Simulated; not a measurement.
# The cost of calculations on AlSiNH4O

AlSiNH4O (SMILES O[SiH]=[N][AlH2]) has 8 atoms, and is taken here as neutral and with spin multiplicity 1. A run at the r²SCAN-D4/def2-SVP level (84 basis functions) finished in 2.2 s, on 2 threads of an Intel Xeon at 2.5 GHz (Skylake/Cascade Lake). Every run below took under ten seconds.

Neighbour distances include: Si–O 1.61 Å, Si–N 1.62 Å, Al–N 1.78 Å, Si–H 1.45 Å. Single points, run with an electronic-structure code. Hardware for each run: 2 threads of an Intel Xeon at 2.5 GHz (Skylake/Cascade Lake).

| Method | Basis | Energy (hartree) | HOMO–LUMO gap (eV) | Wall time | Notes |
| --- | --- | --- | --- | --- | --- |
| r²SCAN-D4 | def2-SVP (84 functions) | −663.94147 | 3.71 | 2.2 s | no search from other starts |
| HF | STO-3G (32 functions) | −654.45287 | – | 0.43 s |  |

No ratio is drawn from the two times, since the runs differ in settings.

The r²SCAN-D4/def2-SVP run was launched with `dft run input.yaml --threads 2 --pin off --max-ram 4350MiB --events-out events.jsonl --progress --plain --runs-dir runs`.

Times are wall-clock times, each measured once on a shared host, where other jobs can slow it. The program was a development build of December 2026, and later builds may differ in speed. Unless noted, its times include a search for a lower state from other starts. The results hold for the settings shown, and need not be converged.
